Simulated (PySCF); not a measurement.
# Timings for CH6AsB: SVWN5 and PBE0

CH6AsB (SMILES CB[AsH2]) has 9 atoms, and is taken here as neutral and with spin multiplicity 1. A TDDFT calculation at the PBE0/def2-SVPD level (126 basis functions) needed 9.0 s in PySCF, on 1 thread of an Arm Neoverse V1. Every run below took under a minute.

Neighbour distances include: B–As 2.00 Å, B–C 1.57 Å, As–H 1.50 Å, C–H 1.09 Å. TDDFT calculation with polarisability and fields on a grid, computed with PySCF 2.14.0 (with in-house routines). Settings: def2-SVPD (126 functions); density fitting. PBE0 (6 singlets and 2 triplets) took 9.0 s on 1 thread of an Arm Neoverse V1. Result: lowest singlet excitation 4.63 eV, HOMO–LUMO gap 5.91 eV.

Another geometry was used too. Neighbour distances include: B–As 2.04 Å, B–C 1.57 Å, As–H 1.51 Å, C–H 1.09 Å. Single point, run with PySCF 2.14.0. Settings: 6-31G* (72 functions). SVWN5 took 19 s on 1 thread of an Arm Neoverse V2. Result: energy −2298.13267 hartree, HOMO–LUMO gap 3.25 eV, dipole 1.32 D.

Each time is the wall time of a single run on a host shared with other jobs, which makes it rough. Results belong to these settings; their convergence is not shown here.
